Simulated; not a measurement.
# CH6BNaOSi: results and run times by method

CH6BNaOSi has 11 atoms, and is taken here as neutral and with spin multiplicity 1. A run at the r²SCAN-D4/def2-SVP level (105 basis functions) took 2.5 s, on 2 threads of an Arm Neoverse V1. Every run below took under ten seconds.

Neighbour distances include: Na–Si 2.71 Å, Si–O 1.69 Å, Na–O 2.79 Å, B–O 1.31 Å. Single points, run with an electronic-structure code. Hardware for each run: 2 threads of an Arm Neoverse V1.

| Method | Basis | Energy (hartree) | Wall time | Notes |
| --- | --- | --- | --- | --- |
| r²SCAN-D4 | def2-SVP (105 functions) | −593.24049 | 2.5 s | no search from other starts |
| HF | STO-3G (39 functions) | −584.62420 | 0.18 s |  |

No ratio is drawn from the two times, since the runs differ in settings.

The r²SCAN-D4/def2-SVP run was launched with `dft run input.yaml --threads 2 --pin off --max-ram 4350MiB --events-out events.jsonl --progress --plain --runs-dir runs`.

Times are wall-clock times, each measured once on a host shared with other jobs, which makes it rough. The times of the program are those of a development build of December 2026. Unless noted, its times include a search for a lower state from other starts. The results hold for the settings shown, and need not be converged.
